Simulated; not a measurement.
# C5H9NO at 3 levels of theory: results, times and hardware

C5H9NO (SMILES C=C(C)CC(N)=O) has 16 atoms, and is taken here as neutral and with spin multiplicity 1. A run at the CCSD(T)/def2-SVP level (143 basis functions) finished in 29 s, on 4 threads of an Arm Neoverse V1. Every run below took under a minute.

Neighbour distances include: C–O 1.22 Å, C–N 1.36 Å, C–C 1.34 to 1.54 Å, N–H 1.01 Å. Single points, computed with an electronic-structure code. Hardware for each run: 4 threads of an Arm Neoverse V1.

| Method | Basis | Energy (hartree) | Correlation energy (hartree) | Wall time | Notes |
| --- | --- | --- | --- | --- | --- |
| MP2 | def2-TZVPP (343 functions) | −325.29182 | −1.26735 | 8.7 s | 7 frozen orbitals |
| CCSD(T) | def2-SVP (143 functions) | −324.78246 | −1.12683 | 29 s | 7 frozen orbitals |

No cost ratio is given, since the runs differ in settings.

Another geometry was used too. Neighbour distances include: C–O 1.21 Å, C–N 1.35 Å, C–C 1.32 to 1.52 Å, N–H 1.00 to 1.01 Å. Single point, computed with an electronic-structure code. Settings: def2-SVP (143 functions); no search from other starts. r²SCAN-D4 took 1.8 s on 4 threads of an Arm Neoverse V1. Result: energy −325.49679 hartree.

The CCSD(T)/def2-SVP run was launched with `dft run input.yaml --threads 4 --pin off --max-ram 7830MiB --events-out events.jsonl --progress --plain --runs-dir runs`.

Times are wall-clock times, each measured once on a shared host, where other jobs can slow it. The program was a development build of December 2026, and later builds may differ in speed. Unless noted, its times include a search for a lower state from other starts. Results belong to these settings; their convergence is not shown here.
